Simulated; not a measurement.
MnRh2Ga: results and run times by method

The system is a crystal of composition MnRh2Ga. A relaxation of cell and atoms at the r²SCAN level (4 atoms, 14×14×14 k mesh) needed 9.3 min, on 1 thread of an Arm Neoverse N1. Every run below took under ten minutes.

Starting cell: 4 atoms, space group Fm-3m, edges of 4.262 Å, angles of 60°, 13.69 Å³ per atom. Relaxations of cell and atoms, computed with an electronic-structure code. Further output: populations. Settings: a 14×14×14 k mesh; spin-polarised.

Method  Basis        Relaxed volume (Å³/atom)  Gap (eV)  Net moment (μB)  Wall time  Hardware
PBE     PAW, 420 eV  13.86                     none      4.13             1.8 min    1 thread, Intel Xeon Platinum 8375C (Ice Lake)
r²SCAN  PAW, 500 eV  13.64                     none      4.38             9.3 min    1 thread, Arm Neoverse N1

No cost ratio is given, since the runs differ in hardware and settings.

The r²SCAN run was launched with:
    dft run input.yaml --threads 1 --pin off --max-ram 2560MiB --backend cpu --events-out ev --progress --plain --runs-dir out

Each time is the wall time of a single run on a shared host, where other jobs can slow it. The program was a development build of December 2026, and later builds may differ in speed. With spin, its times can include a search for a lower state. Some runs may not have reached the lowest state. The results hold for the settings shown, and need not be converged.
